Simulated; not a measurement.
# Si3NH4F: results and run times by method

Si3NH4F (SMILES F[SiH]=[N+]=[Si-][SiH3]) has 9 atoms, and is taken here as neutral and with spin multiplicity 1. A run at the r²SCAN-D4/def2-SVP level (102 basis functions) finished in 0.92 s, on 2 threads of an Intel Xeon 6975P-C (Granite Rapids). Every run below took under ten seconds.

Neighbour distances: Si–Si 2.29 Å, Si–F 1.61 Å, Si–N 1.60 to 1.72 Å, Si–H 1.44 to 1.48 Å. Single points, computed with an electronic-structure code. Hardware for each run: 2 threads of an Intel Xeon 6975P-C (Granite Rapids).
- r²SCAN-D4 (def2-SVP, 102 functions; no search from other starts): 0.92 s; energy −1024.92689 hartree, HOMO–LUMO gap 2.13 eV
- HF (STO-3G, 41 functions): 0.12 s; energy −1010.82596 hartree

No ratio is drawn from the two times, since the runs differ in settings.

The r²SCAN-D4/def2-SVP run was launched with `dft run input.yaml --threads 2 --pin off --max-ram 4350MiB --events-out events.jsonl --progress --plain --runs-dir runs`.

Times are wall-clock times, each measured once on a shared host, where other jobs can slow it. The times of the program are those of a development build of December 2026. Unless noted, its times include a search for a lower state from other starts. Results belong to these settings; their convergence is not shown here.
